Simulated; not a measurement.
# The cost of calculations on HfTaN3

The system is a crystal of composition HfTaN3. A run at the HSE06 level (5 atoms, 6×6×6 k mesh) took 16 min, on 1 thread of an AMD EPYC 9R45 (Zen 5).

Cell: 5 atoms, space group Amm2, edges of 3.431, 5.516 and 5.516 Å, angles of 43.3°, 90° and 90°, 14.33 Å³ per atom. Single points, run with an electronic-structure code. Settings: no spin polarisation. Hardware for each run: 1 thread of an AMD EPYC 9R45 (Zen 5).
- PBE (plane waves to 420 eV with PAW; 8×8×8 mesh; started from an earlier run; also bands on a path): 11 s; gap 1.55 eV
- r²SCAN (plane waves to 500 eV with PAW; 8×8×8 mesh; also forces and stress): 18 s; gap 1.91 eV, pressure −3.6 GPa, largest force 0.187 eV/Å
- HSE06 (plane waves to 420 eV with PAW; 6×6×6 mesh; also forces, stress, bands on a path, DOS and populations): 16 min; gap 2.62 eV, pressure −4.2 GPa, largest force 0.403 eV/Å

No ratio to PBE is drawn for r²SCAN or HSE06, since the runs differ in settings.

The HSE06 run was launched with `dft run input.yaml --threads 1 --pin off --max-ram 2560MiB --backend cpu --events-out ev --progress --plain --runs-dir out`.

Times are wall-clock times, each measured once on a host shared with other jobs, which makes it rough. The times of the program are those of a development build of December 2026. Gaps are read on the k mesh, which can miss the band edges. Results belong to these settings; their convergence is not shown here.
